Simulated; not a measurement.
# MgSiNH6 at 6 levels of theory: results, times and hardware

MgSiNH6 has 9 atoms, and is taken here with a charge of +1 and with spin multiplicity 1. A run at the CCSD(T)/def2-TZVPP level (189 basis functions) needed 50 s, on 2 threads of an Arm Neoverse V2.

Neighbour distances include: Mg–Si 2.69 Å, Si–N 1.69 Å, Si–H 1.48 Å, N–H 1.01 Å. No bond of normal length joins MgSiNH4 and H2, which come within 2.51 Å. Single points, computed with an electronic-structure code. Settings: def2-TZVPP (189 functions). Each one ran with 2 threads of an Arm Neoverse V2.
- PBE-D4: 1.8 s; energy −547.36156 hartree
- r²SCAN-D4: 3.7 s; energy −547.61556 hartree
- B3LYP-D4: 1.9 s; energy −547.76643 hartree
- PBE0-D4: 2.2 s; energy −547.41164 hartree, HOMO–LUMO gap 3.99 eV
- ωB97M-V: 8.0 s; energy −547.63042 hartree
- CCSD(T) (7 frozen orbitals): 50 s; energy −546.88680 hartree, correlation energy −0.61035 hartree

At the same numerical settings on the same kind of machine, r²SCAN-D4 took about 2.0 times as long as PBE-D4, ωB97M-V about 4.5 times and CCSD(T) about 28 times.

The CCSD(T) run was launched with `dft run in.yaml --threads 2 --pin off --events-out ev --progress --plain --max-ram 4352MiB`.

Each time is the wall time of a single run on a host shared with other jobs, which makes it rough. The program was a development build of December 2026, and later builds may differ in speed. Unless noted, its times include a search for a lower state from other starts. Results belong to these settings; their convergence is not shown here.
